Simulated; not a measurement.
# How long does ωB97X-V take for CH5NbO4?

CH5NbO4 (SMILES C[O][Nb](=[O])([OH])[OH]) has 11 atoms, and is taken here as neutral and with spin multiplicity 3, which need not be its ground state. A run at the ωB97X-V/def2-TZVPP level (281 basis functions) finished in 2.9 min, on 4 threads of an Arm Neoverse V2. Every run below took under five minutes.

Neighbour distances: Nb–O 1.70 to 1.91 Å, C–O 1.40 Å, O–H 0.96 Å, C–H 1.09 Å. Single point, run with an electronic-structure code. Settings: def2-TZVPP (281 functions); unrestricted; core potential. ωB97X-V took 2.9 min on 4 threads of an Arm Neoverse V2. Result: energy −399.00419 hartree.

Another geometry was used too. Neighbour distances: Nb–O 1.71 to 1.91 Å, C–O 1.40 Å, O–H 0.96 Å, C–H 1.10 Å. Single point, run with an electronic-structure code. Settings: def2-SVP (126 functions); unrestricted; no search from other starts; core potential. r²SCAN-D4 took 12 s on 2 threads of an Arm Neoverse V2. Result: energy −398.60743 hartree.

The ωB97X-V/def2-TZVPP run was launched with `dft run in.yaml --threads 4 --pin off --events-out ev --progress --plain --max-ram 11315MiB`.

Times are wall-clock times, each measured once on a shared host, where other jobs can slow it. The times of the program are those of a development build of December 2026. Unless noted, its times include a search for a lower state from other starts. The results hold for the settings shown, and need not be converged.
